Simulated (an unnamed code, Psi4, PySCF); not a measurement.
# What CCSD(T) cost for SnHSCl3

SnHSCl3 (SMILES [SH][Sn]([Cl])([Cl])[Cl]) has 6 atoms, and is taken here as neutral and with spin multiplicity 1. A run at the CCSD(T)/def2-TZVPP level (232 basis functions) took 2.8 min in the unnamed code, on 4 threads of an Arm Neoverse V2.

Neighbour distances: Sn–Cl 2.29 to 2.30 Å, Sn–S 2.36 Å, S–H 1.35 Å. Single points, computed with the unnamed code. Settings: core potential. Hardware for each run: 4 threads of an Arm Neoverse V2.

| Method | Basis | Energy (hartree) | Correlation energy (hartree) | HOMO–LUMO gap (eV) | Dipole (D) | Wall time | Notes |
| --- | --- | --- | --- | --- | --- | --- | --- |
| LDA | def2-TZVPP (232 functions) | −1987.75558 | – | 3.30 | – | 1.2 s |  |
| BLYP-D4 | def2-TZVPP (232 functions) | −1993.87158 | – | 3.36 | – | 2.3 s |  |
| B97M-V | def2-TZVPP (232 functions) | −1993.46790 | – | 4.14 | – | 9.0 s |  |
| r²SCAN-D4 | def2-TZVPP (232 functions) | −1993.88993 | – | 3.94 | 1.73 | 6.0 s | also forces |
| BHLYP-D4 | def2-TZVPP (232 functions) | −1993.86275 | – | 7.72 | – | 4.4 s |  |
| HSE06-D4 | def2-TZVPP (232 functions) | −1993.31238 | – | 4.85 | – | 4.5 s |  |
| PBE0-D4 | def2-TZVPP (232 functions) | −1993.34431 | – | 5.62 | – | 4.2 s |  |
| PBE-QIDH | def2-TZVPP (232 functions) | −1992.80620 | – | – | – | 6.5 s | 24 frozen orbitals |
| MP2 | def2-QZVPP (392 functions) | −1991.58578 | −1.33906 | – | – | 15 s | 24 frozen orbitals |
| RPA@PBE | def2-TZVPP (232 functions) | −1991.76545 | −1.64463 | – | – | 5.5 s | 24 frozen orbitals |
| CCSD(T) | def2-TZVPP (232 functions) | −1991.34066 | −1.14665 | – | – | 2.8 min | 24 frozen orbitals |

With matching settings and hardware, PBE-QIDH/def2-TZVPP took about 5.2 times as long as LDA/def2-TZVPP, RPA@PBE/def2-TZVPP about 4.4 times and CCSD(T)/def2-TZVPP about 130 times. No ratio to LDA/def2-TZVPP is drawn for r²SCAN-D4/def2-TZVPP or MP2/def2-QZVPP, since the runs differ in settings.

Another geometry was used too. Neighbour distances: Sn–Cl 2.30 Å, Sn–S 2.37 Å, S–H 1.35 Å. Single points, computed with PySCF 2.14.0. Settings: density fitting; core potential. Each run used 2 threads of an Intel Xeon Platinum 8375C (Ice Lake).

| Method | Basis | Energy (hartree) | Correlation energy (hartree) | HOMO–LUMO gap (eV) | Dipole (D) | Notes |
| --- | --- | --- | --- | --- | --- | --- |
| PBE-D4 | def2-TZVPP (232 functions) | −1993.19307 | – | 3.45 | 1.66 |  |
| r²SCAN-D4 | def2-TZVPP (232 functions) | −1993.88991 | – | 3.92 | 1.71 |  |
| B3LYP-D4 | def2-TZVPP (232 functions) | −1994.06473 | – | 5.06 | 1.72 |  |
| B2PLYP | def2-TZVPP (232 functions) | −1993.19541 | – | – | – | 24 frozen orbitals |
| MP2 | def2-TZVPP (232 functions) | −1991.24245 | −1.04919 | – | – | 24 frozen orbitals |
| CCSD(T) | def2-TZVP (204 functions) | −1991.32625 | −1.13373 | – | – | 24 frozen orbitals |

Neighbour distances: Sn–Cl 2.29 to 2.30 Å, Sn–S 2.36 Å, S–H 1.35 Å. Single points, computed with Psi4 1.11. Settings: density fitting; core potential. Each one ran with 2 threads of an Intel Xeon at 2.5 GHz (Skylake/Cascade Lake).

| Method | Basis | Energy (hartree) | Correlation energy (hartree) | HOMO–LUMO gap (eV) | Dipole (D) | Notes |
| --- | --- | --- | --- | --- | --- | --- |
| PBE-D4 | def2-TZVPP (232 functions) | −1993.19321 | – | 3.47 | 1.69 |  |
| r²SCAN-D4 | def2-TZVPP (232 functions) | −1993.88994 | – | 3.94 | 1.74 |  |
| ωB97M-V | def2-TZVPP (232 functions) | −1993.78870 | – | 9.88 | 1.73 |  |
| MP2 | def2-QZVPP (392 functions) | −1991.58510 | −1.33862 | – | – | 24 frozen orbitals; density fitting for correlation |

No ratio to PBE-D4/def2-TZVPP is drawn for r²SCAN-D4/def2-TZVPP, ωB97M-V/def2-TZVPP or MP2/def2-QZVPP, since the runs differ in settings.

The CCSD(T)/def2-TZVPP run was launched with `dft run in.yaml --threads 4 --pin off --events-out ev --progress --plain --max-ram 10444MiB`.

Each time is the wall time of a single run on a shared host, where other jobs can slow it. The unnamed code was a development build of December 2026, and later builds may differ in speed. Unless noted, its times include a search for a lower state from other starts. Results belong to these settings; their convergence is not shown here.
